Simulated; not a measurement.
# Cr2Bi: results and run times by method

The system is a crystal of composition Cr2Bi. A run at the r²SCAN level (3 atoms, 6×6×6 k mesh) took 22 s, on 1 thread of an Arm Neoverse V2. Every run below took under a minute.

Starting cell: 3 atoms, space group R-3m, edges of 5.623 Å, angles of 32.1°, 14.88 Å³ per atom. Relaxation of cell and atoms, run with an electronic-structure code. Settings: plane waves to 420 eV with PAW; a 6×6×6 k mesh; no spin polarisation. PBEsol took 31 s on 1 thread of an Arm Neoverse V1. Result: relaxed volume 17.09 Å³/atom, no gap.

Another cell: 3 atoms, space group R-3m, edges of 5.692 Å, angles of 31.8°, 15.14 Å³ per atom. Single point with forces, stress and populations, computed with an electronic-structure code. Settings: plane waves to 500 eV with PAW; a 6×6×6 k mesh; spin-polarised. r²SCAN took 22 s on 1 thread of an Arm Neoverse V2. Result: no gap, pressure 86.1 GPa, largest force 8.732 eV/Å, net moment 6.17 μB.

The forces show that the atoms are well away from equilibrium.

The r²SCAN run was launched with `dft run input.yaml --threads 1 --pin off --max-ram 2560MiB --backend cpu --events-out ev --progress --plain --runs-dir out`.

Times are wall-clock times, each measured once on a shared host, where other jobs can slow it. The times of the program are those of a development build of December 2026. Some runs may not have reached the lowest state. Results belong to these settings; their convergence is not shown here.
